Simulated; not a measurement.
# Ga2TeS5 at 2 levels of theory: results, times and hardware

The system is a crystal of composition Ga2TeS5. A run at the r²SCAN level (8 atoms, 12×12×2 k mesh) needed 46 s, on 1 thread of an Intel Xeon Platinum 8488C (Sapphire Rapids).

Cell: 8 atoms, space group P3m1, edges of 3.714, 3.714 and 16.798 Å, angles of 90°, 90° and 120°, 25.08 Å³ per atom. Single points with forces and stress, computed with an electronic-structure code. Settings: no spin polarisation. Hardware for each run: 1 thread of an Intel Xeon Platinum 8488C (Sapphire Rapids).

| Method | Basis | k mesh | Gap (eV) | Pressure (GPa) | Largest force (eV/Å) | Wall time |
| --- | --- | --- | --- | --- | --- | --- |
| PBE | PAW, 420 eV | 6×6×1 | 0.88 | 0.0 | 0.015 | 4.8 s |
| r²SCAN | PAW, 500 eV | 12×12×2 | 0.97 | −1.7 | 0.263 | 46 s |

No ratio is drawn from the two times, since the runs differ in settings.

The r²SCAN run was launched with `dft run input.yaml --threads 1 --pin off --max-ram 2560MiB --backend cpu --events-out ev --progress --plain --runs-dir out`.

Each time is the wall time of a single run on a shared host, where other jobs can slow it. The times of the program are those of a development build of December 2026. Gaps are read on the k mesh, which can miss the band edges. Results belong to these settings; their convergence is not shown here.
